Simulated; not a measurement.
# The cost of calculations on C2H5BFI

C2H5BFI (SMILES CB(F)CI) has 10 atoms, and is taken here as neutral and with spin multiplicity 1. A run at the CCSD(T)/def2-TZVPP level (244 basis functions) finished in 1.8 min, on 4 threads of an Intel Xeon Platinum 8581C (Emerald Rapids). Every run below took under five minutes.

Neighbour distances: C–I 2.16 Å, B–F 1.33 Å, B–C 1.56 to 1.57 Å, C–H 1.09 to 1.10 Å. Single points, run with an electronic-structure code. Settings: core potential. Each one ran with 4 threads of an Intel Xeon Platinum 8581C (Emerald Rapids).

| Method | Basis | Energy (hartree) | Correlation energy (hartree) | HOMO–LUMO gap (eV) | Dipole (D) | Wall time | Notes |
| --- | --- | --- | --- | --- | --- | --- | --- |
| BLYP-D4 | def2-TZVPP (244 functions) | −501.67884 | – | 3.90 | – | 1.1 s |  |
| revPBE-D4 | def2-TZVPP (244 functions) | −501.77945 | – | 3.99 | – | 1.1 s |  |
| B97M-V | def2-TZVPP (244 functions) | −501.74951 | – | 4.53 | – | 3.9 s |  |
| r²SCAN-D4 | def2-TZVPP (244 functions) | −501.79535 | – | 4.44 | 1.74 | 2.4 s | also forces |
| CAM-B3LYP-D4 | def2-TZVPP (244 functions) | −501.70913 | – | 8.31 | – | 2.0 s |  |
| HSE06-D4 | def2-TZVPP (244 functions) | −501.56220 | – | 5.23 | – | 1.9 s |  |
| PBE0-D4 | def2-TZVPP (244 functions) | −501.57496 | – | 6.00 | – | 1.7 s |  |
| PBE-QIDH | def2-TZVPP (244 functions) | −501.39098 | – | – | – | 3.5 s | 8 frozen orbitals |
| MP2 | def2-QZVPP (460 functions) | −501.02039 | −1.41554 | – | – | 13 s | 8 frozen orbitals |
| RPA@PBE | def2-TZVPP (244 functions) | −501.28410 | −1.74118 | – | – | 3.4 s | 8 frozen orbitals |
| CCSD(T) | def2-TZVPP (244 functions) | −500.82355 | −1.22907 | – | – | 1.8 min | 8 frozen orbitals |

On like hardware and at like settings, PBE-QIDH/def2-TZVPP took about 3.0 times as long as BLYP-D4/def2-TZVPP, RPA@PBE/def2-TZVPP about 2.9 times and CCSD(T)/def2-TZVPP about 94 times. No ratio to BLYP-D4/def2-TZVPP is drawn for r²SCAN-D4/def2-TZVPP or MP2/def2-QZVPP, since the runs differ in settings.

The CCSD(T)/def2-TZVPP run was launched with `dft run in.yaml --threads 4 --pin off --events-out ev --progress --plain --max-ram 10444MiB`.

Times are wall-clock times, each measured once on a host shared with other jobs, which makes it rough. The times of the program are those of a development build of December 2026. Unless noted, its times include a search for a lower state from other starts. Results belong to these settings; their convergence is not shown here.
